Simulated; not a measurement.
# What PBE and CCSD(T) cost for C2H9AlOSi

C2H9AlOSi (SMILES [CH3][Al]([SiH3])[CH2]O) has 14 atoms, and is taken here as neutral and with spin multiplicity 1. A run at the CCSD(T)/def2-TZVPP level (303 basis functions) needed 13 min, on 4 threads of an Arm Neoverse V2.

Neighbour distances include: Al–Si 2.47 Å, Al–C 1.95 to 1.98 Å, C–O 1.42 Å, Si–H 1.49 Å. Single points, computed with an electronic-structure code. Each one ran with 4 threads of an Arm Neoverse V2.

| Method | Basis | Energy (hartree) | Correlation energy (hartree) | HOMO–LUMO gap (eV) | Dipole (D) | Wall time | Notes |
| --- | --- | --- | --- | --- | --- | --- | --- |
| PBE-D4 | def2-TZVPP (303 functions) | −688.35719 | – | 3.86 | 1.41 | 2.9 s | also forces |
| r²SCAN-D4 | def2-TZVPP (303 functions) | −688.69314 | – | 4.34 | 1.39 | 6.0 s | also forces |
| PBE0-D4 | def2-TZVPP (303 functions) | −688.42487 | – | 5.75 | – | 3.7 s |  |
| ωB97M-V | def2-TZVPP (303 functions) | −688.71356 | – | 9.40 | 1.41 | 14 s | also forces |
| ωB97X-V | def2-TZVPP (303 functions) | −688.70175 | – | 9.91 | – | 9.5 s |  |
| B2PLYP | def2-TZVPP (303 functions) | −688.46587 | – | – | – | 6.5 s | 13 frozen orbitals |
| MP2 | def2-QZVPP (581 functions) | −687.63092 | −0.85686 | – | – | 28 s | 13 frozen orbitals |
| CCSD(T) | def2-TZVPP (303 functions) | −687.64308 | −0.89249 | – | – | 13 min | 13 frozen orbitals |

With matching settings and hardware, r²SCAN-D4/def2-TZVPP took about 2.1 times as long as PBE-D4/def2-TZVPP, and ωB97M-V/def2-TZVPP about 4.8 times. No ratio to PBE-D4/def2-TZVPP is drawn for the other higher levels, since the runs differ in settings.

The CCSD(T)/def2-TZVPP run was launched with `dft run in.yaml --threads 4 --pin off --events-out ev --progress --plain --max-ram 10444MiB`.

Times are wall-clock times, each measured once on a shared host, where other jobs can slow it. The program was a development build of December 2026, and later builds may differ in speed. Unless noted, its times include a search for a lower state from other starts. Results belong to these settings; their convergence is not shown here.
